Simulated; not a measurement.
# AgGeH4SO: results and run times by method

AgGeH4SO has 8 atoms, and is taken here with a charge of +1 and with spin multiplicity 1. A run at the r²SCAN-D4/def2-SVP level (115 basis functions) took 2.6 s, on 2 threads of an Arm Neoverse V2. Every run below took under ten seconds.

Neighbour distances include: Ag–S 2.46 Å, Ge–S 2.34 Å, Ge–H 1.62 Å, S–H 1.34 Å. No bond of normal length joins AgGeH2S and H2O, which come within 2.52 Å. Single points, run with an electronic-structure code. Hardware for each run: 2 threads of an Arm Neoverse V2.

| Method | Basis | Energy (hartree) | Wall time | Notes |
| --- | --- | --- | --- | --- |
| r²SCAN-D4 | def2-SVP (115 functions) | −2699.10769 | 2.6 s | no search from other starts; core potential |
| HF | STO-3G (63 functions) | −7667.48477 | 1.4 s |  |

No ratio is drawn from the two times, since the runs differ in settings.

The r²SCAN-D4/def2-SVP run was launched with `dft run input.yaml --threads 2 --pin off --max-ram 4350MiB --events-out events.jsonl --progress --plain --runs-dir runs`.

Each time is the wall time of a single run on a shared host, where other jobs can slow it. The times of the program are those of a development build of December 2026. Unless noted, its times include a search for a lower state from other starts. Results belong to these settings; their convergence is not shown here.
